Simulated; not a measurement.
# Li4F5 at 8 levels of theory: results, times and hardware

Li4F5 has 9 atoms, and is taken here with a charge of −1 and with spin multiplicity 1. A run at the CCSD(T)/def2-SVPD level (163 basis functions) took 90 s, on 4 threads of an Arm Neoverse V1, building on an earlier run. Every run below took under five minutes.

Neighbour distances: Li–F 1.67 to 1.95 Å, Li–Li 2.36 to 2.54 Å. Single points, run with an electronic-structure code. Settings: no search from other starts; started from an earlier run. Each run used 4 threads of an Arm Neoverse V1.

| Method | Basis | Energy (hartree) | Correlation energy (hartree) | HOMO–LUMO gap (eV) | Wall time | Notes |
| --- | --- | --- | --- | --- | --- | --- |
| BLYP-D4 | def2-TZVPD (268 functions) | −530.10198 | – | 3.95 | 4.9 s |  |
| PBE-D4 | def2-TZVPD (268 functions) | −529.55615 | – | 3.97 | 4.2 s | also forces |
| r²SCAN-D4 | def2-TZVPD (268 functions) | −529.89355 | – | 4.69 | 5.5 s |  |
| BHLYP-D4 | def2-TZVPD (268 functions) | −529.94420 | – | 8.22 | 5.0 s |  |
| PBE0-D4 | def2-TZVPD (268 functions) | −529.55960 | – | 6.16 | 5.5 s |  |
| r²SCAN0-D4 | def2-TZVPD (268 functions) | −529.81961 | – | 6.63 | 7.0 s |  |
| MP2 | def2-TZVPD (268 functions) | −529.28040 | −1.51737 | – | 5.5 s | 5 frozen orbitals |
| CCSD(T) | def2-SVPD (163 functions) | −528.31140 | −1.13948 | – | 90 s | 5 frozen orbitals |

No ratio to PBE-D4/def2-TZVPD is drawn for the higher levels, since the runs differ in settings.

The CCSD(T)/def2-SVPD run was launched with `dft run in.yaml --threads 4 --pin off --events-out ev --progress --plain --max-ram 4787MiB`.

Times are wall-clock times, each measured once on a shared host, where other jobs can slow it. The times of the program are those of a development build of December 2026. Results belong to these settings; their convergence is not shown here.
